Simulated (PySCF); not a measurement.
# Os3: results and run times by method

Os3 has 3 atoms, and is taken here as neutral and with spin multiplicity 3, which need not be its ground state. A run at the B3LYP level (96 basis functions) needed 33 s in PySCF, on 2 threads of an Arm Neoverse V1, building on an earlier run. Every run below took under a minute.

Neighbour distances: Os–Os 2.22 Å. Single points with forces, computed with PySCF 2.14.0. Settings: Os def2-SVP with ECP60 (96 functions); unrestricted; density fitting; started from an earlier run. Each one ran with 2 threads of an Arm Neoverse V1.

| Method | Energy (hartree) | Dipole (D) | Wall time |
| --- | --- | --- | --- |
| HF | −269.23172 | 0.00 | 6.6 s |
| B3LYP | −271.94041 | 0.19 | 33 s |
| CAM-B3LYP | −271.59930 | 0.00 | 9.7 s |
| ωB97X | −271.75859 | 0.00 | 10 s |

No ratio to HF is drawn for B3LYP, CAM-B3LYP or ωB97X, because of a start from an earlier run. ⟨S²⟩ of the unrestricted determinant reaches 5.46, against 2.00 for a pure spin state.

The B3LYP run was launched with `OMP_NUM_THREADS=2 python run.py`.

Each time is the wall time of a single run on a host shared with other jobs, which makes it rough. Results belong to these settings; their convergence is not shown here.
